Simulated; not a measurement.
# C2BMg at 2 levels of theory: results, times and hardware

C2BMg (SMILES [C+]1=[C]2[Mg][B]12) has 4 atoms, and is taken here with a charge of +1 and with spin multiplicity 3, which need not be its ground state. A run at the PBE0/def2-TZVPD level (146 basis functions) needed 9.3 s, on 1 thread of an Arm Neoverse V1. Every run below took under ten seconds.

Neighbour distances: Mg–C 2.16 Å, Mg–B 2.17 Å, C–C 1.28 Å, B–C 1.43 to 1.75 Å. Single point, run with an electronic-structure code. Settings: def2-TZVPD (146 functions); unrestricted. PBE0 took 9.3 s on 1 thread of an Arm Neoverse V1. Result: energy −300.40845 hartree.

Neighbour distances: Mg–C 2.16 Å, Mg–B 2.17 Å, C–C 1.28 Å, B–C 1.43 to 1.75 Å. Single point, run with an electronic-structure code. Settings: def2-SVP (60 functions); unrestricted; no search from other starts. r²SCAN-D4 took 3.0 s on 1 thread of an Arm Neoverse V1. Result: energy −300.37616 hartree.

The PBE0/def2-TZVPD run was launched with `dft run input.yaml --threads 1 --pin off --max-ram 2610MiB --events-out events.jsonl --progress --plain --runs-dir runs`.

Each time is the wall time of a single run on a shared host, where other jobs can slow it. The program was a development build of December 2026, and later builds may differ in speed. Unless noted, its times include a search for a lower state from other starts. Results belong to these settings; their convergence is not shown here.
